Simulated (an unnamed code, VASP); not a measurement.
# How long does HSE06 take for Al7SiCN7?

The system is a periodic cell of composition Al7SiCN7. A run at the HSE06 level (96 atoms, 1×1×1 shifted k mesh) needed 46 s in the unnamed code, on one NVIDIA H100 GPU and 2 threads of an AMD EPYC 7R13 (Zen 3).

Cell: 96 atoms, space group P1, edges of 9.352, 10.793 and 9.981 Å, angles of 90°, 10.49 Å³ per atom. Single point with forces, populations and analysis of states, run with the unnamed code. Settings: plane waves to 420 eV with PAW; a 1×1×1 shifted k mesh; no spin polarisation; symmetry off. HSE06 took 46 s on one NVIDIA H100 GPU and 2 threads of an AMD EPYC 7R13 (Zen 3). Result: gap 4.53 eV, largest force 0.124 eV/Å.

The cell is the same as above. Single point with forces, stress and fields on a grid, computed with VASP 6.6.1. Settings: plane waves to 520 eV with PAW (Al, C, N, Si); a 1×1×1 shifted k mesh; no spin polarisation; symmetry off. PBEsol result: gap 3.26 eV, pressure 0.1 GPa, largest force 0.051 eV/Å.

The HSE06 run was launched with `dft run in.yaml --threads 2 --pin off --max-ram 20900MiB --runs-dir r --events-out ev --progress --plain --backend cuda --devices 0, --max-vram 18GiB`.

Times are wall-clock times, each measured once on a shared host, where other jobs can slow it. Other jobs may have used the GPU too. The times of the unnamed code are those of a development build of December 2026. Gaps are read on the k mesh, which can miss the band edges. The results hold for the settings shown, and need not be converged.
